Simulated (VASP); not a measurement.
# Li3MoN2: results and run times by method

The system is a crystal of composition Li3MoN2. A run at the r²SCAN level (6 atoms, 8×10×8 k mesh) needed 2.0 h in VASP, with 1 MPI rank on an AMD EPYC (Zen 5).

Cell: 6 atoms, space group Pm, edges of 4.763, 3.269 and 4.782 Å, angles of 90°, 93.3° and 90°, 12.39 Å³ per atom. Single points with forces, stress, populations and fields on a grid, computed with VASP 6.6.1. Settings: an 8×10×8 k mesh; spin-polarised.

| Method | Basis | Gap (eV) | Pressure (GPa) | Largest force (eV/Å) | Net moment (μB) | Wall time | Hardware |
| --- | --- | --- | --- | --- | --- | --- | --- |
| PBE | PAW (Li_sv, Mo_sv, N), 750 eV | none | −0.1 | 0.035 | 0.67 | 23 min | 1 MPI rank, Intel Xeon (Emerald Rapids) |
| r²SCAN | PAW (Li_sv, Mo_sv, N), 830 eV | none | −0.7 | 0.460 | 0.92 | 2.0 h | 1 MPI rank, AMD EPYC (Zen 5) |

No cost ratio is given, since the runs differ in hardware and settings. The time of r²SCAN includes a first step with PBE, which took 21 min.

Each step of the r²SCAN run was launched with `mpirun -np 1 vasp_std > vasp.out`.

Each time is the wall time of a single run on a shared host, where other jobs can slow it. The results hold for the settings shown, and need not be converged.
